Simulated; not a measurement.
# AlSi2ClF at 2 levels of theory: results, times and hardware

AlSi2ClF (SMILES [F][Al-]1([Cl])[Si+]=[Si+]1) has 5 atoms, and is taken here with a charge of +1 and with spin multiplicity 1. A run at the r²SCAN-D4/def2-SVP level (86 basis functions) took 2.7 s, on 1 thread of an AMD EPYC 7R43 (Zen 3). Every run below took under ten seconds.

Neighbour distances: Al–Cl 2.07 Å, Si–Si 2.36 Å, Al–Si 2.54 Å, Al–F 1.64 Å. Single points, run with an electronic-structure code. Hardware for each run: 1 thread of an AMD EPYC 7R43 (Zen 3).

| Method | Basis | Energy (hartree) | HOMO–LUMO gap (eV) | Wall time | Notes |
| --- | --- | --- | --- | --- | --- |
| r²SCAN-D4 | def2-SVP (86 functions) | −1380.57640 | 0.70 | 2.7 s | no search from other starts |
| HF | STO-3G (41 functions) | −1362.68262 | – | 0.34 s |  |

No ratio is drawn from the two times, since the runs differ in settings.

The r²SCAN-D4/def2-SVP run was launched with `dft run input.yaml --threads 1 --pin off --max-ram 2610MiB --events-out events.jsonl --progress --plain --runs-dir runs`.

Each time is the wall time of a single run on a host shared with other jobs, which makes it rough. The program was a development build of December 2026, and later builds may differ in speed. Unless noted, its times include a search for a lower state from other starts. The results hold for the settings shown, and need not be converged.
